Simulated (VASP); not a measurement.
# What PBE and r²SCAN cost for TaPbO4

The system is a crystal of composition TaPbO4. A run at the r²SCAN level (12 atoms, 6×6×6 k mesh) needed 3.3 min in VASP, with 8 MPI ranks on an Intel Xeon 6975P-C (Granite Rapids). Every run below took under five minutes.

Cell: 12 atoms, space group P2/c, edges of 5.215, 6.020 and 5.391 Å, angles of 90°, 92.8° and 90°, 14.09 Å³ per atom. Single points with forces and stress, computed with VASP 6.6.1. Settings: plane waves to 520 eV with PAW (O, Pb_d, Ta_pv); no spin polarisation.
- PBE (5×4×4 mesh): 1.9 min with 1 MPI rank on an AMD EPYC 9R45 (Zen 5); no gap, pressure 0.1 GPa, largest force 0.022 eV/Å
- PBEsol (6×6×6 mesh): 3.1 min with 4 MPI ranks on an AMD EPYC 9R45 (Zen 5); no gap, pressure −5.5 GPa, largest force 0.149 eV/Å
- r²SCAN (6×6×6 mesh): 3.3 min with 8 MPI ranks on an Intel Xeon 6975P-C (Granite Rapids); no gap, pressure −4.7 GPa, largest force 0.169 eV/Å

No ratio to PBE is drawn for r²SCAN, since the runs differ in hardware and settings.

The r²SCAN run was launched with `mpirun -np 8 vasp_std > vasp.out`.

Each time is the wall time of a single run on a shared host, where other jobs can slow it. The results hold for the settings shown, and need not be converged.
